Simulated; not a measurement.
# What PBE and B2PLYP cost for NHS

NHS has 3 atoms, and is taken here as neutral and with spin multiplicity 1. A run at the B2PLYP/def2-QZVPP level (157 basis functions) needed 27 s, on 1 thread of an Arm Neoverse N1. Every run below took under five minutes.

Neighbour distances: N–S 1.63 Å, S–H 1.35 Å. Single points, computed with an electronic-structure code.

| Method | Basis | Energy (hartree) | Correlation energy (hartree) | Wall time | Hardware | Notes |
| --- | --- | --- | --- | --- | --- | --- |
| BLYP | def2-QZVPP (157 functions) | −453.48411 | – | 20 s | 1 thread, Arm Neoverse N1 | unrestricted |
| PBE | def2-QZVPP (157 functions) | −453.25620 | – | 21 s | 1 thread, Arm Neoverse N1 | unrestricted |
| B97M-V | def2-QZVPP (157 functions) | −453.36809 | – | 70 s | 1 thread, Arm Neoverse N1 | unrestricted |
| r²SCAN | def2-QZVPP (157 functions) | −453.42864 | – | 66 s | 1 thread, Arm Neoverse N1 | unrestricted |
| HF | def2-QZVPP (157 functions) | −452.51829 | – | 18 s | 1 thread, Arm Neoverse N1 | unrestricted |
| B3LYP | def2-QZVPP (157 functions) | −453.50384 | – | 17 s | 1 thread, Arm Neoverse N1 | unrestricted |
| PBE0 | def2-QZVPP (157 functions) | −453.27864 | – | 16 s | 1 thread, Arm Neoverse N1 | unrestricted |
| ωB97M-V | def2-QZVPP (157 functions) | −453.43706 | – | 70 s | 1 thread, Arm Neoverse N1 | unrestricted |
| B2PLYP | def2-QZVPP (157 functions) | −453.31944 | – | 27 s | 1 thread, Arm Neoverse N1 | 6 frozen orbitals; unrestricted |
| RPA@PBE | cc-pVDZ (37 functions) | −452.89282 | −0.46049 | 2.9 s | 1 thread, AMD EPYC 7R13 (Zen 3) | 6 frozen orbitals; unrestricted |
| CCSD(T) | cc-pVDZ (37 functions) | −452.76401 | −0.29588 | 4.7 s | 1 thread, AMD EPYC 7R13 (Zen 3) | 6 frozen orbitals; unrestricted; also forces |
| CCSDT(Q) | cc-pVDZ (37 functions) | −452.76431 | −0.32460 | 3.5 s | 1 thread, AMD EPYC 7R13 (Zen 3) | 6 frozen orbitals |
| CCSDTQ | cc-pVDZ (37 functions) | −452.76405 | −0.32434 | 10 s | 1 × NVIDIA H100 + 2 threads, AMD EPYC 7R13 (Zen 3) | 6 frozen orbitals |

No ratio to PBE/def2-QZVPP is drawn for the higher levels, because of different hardware or settings or searches for a lower state. ⟨S²⟩ of the unrestricted determinant reaches 0.92, against 0.00 for a pure spin state. The T1 diagnostic reaches 0.066, so coupled cluster is less dependable here than usual.

The B2PLYP/def2-QZVPP run was launched with `dft run in.yaml --threads 1 --pin off --events-out ev --progress --plain --max-ram 2393MiB`.

Times are wall-clock times, each measured once on a host shared with other jobs, which makes it rough. Other jobs may have used the GPU too. The times of the program are those of a development build of December 2026. Unless noted, its times include a search for a lower state from other starts. Results belong to these settings; their convergence is not shown here.
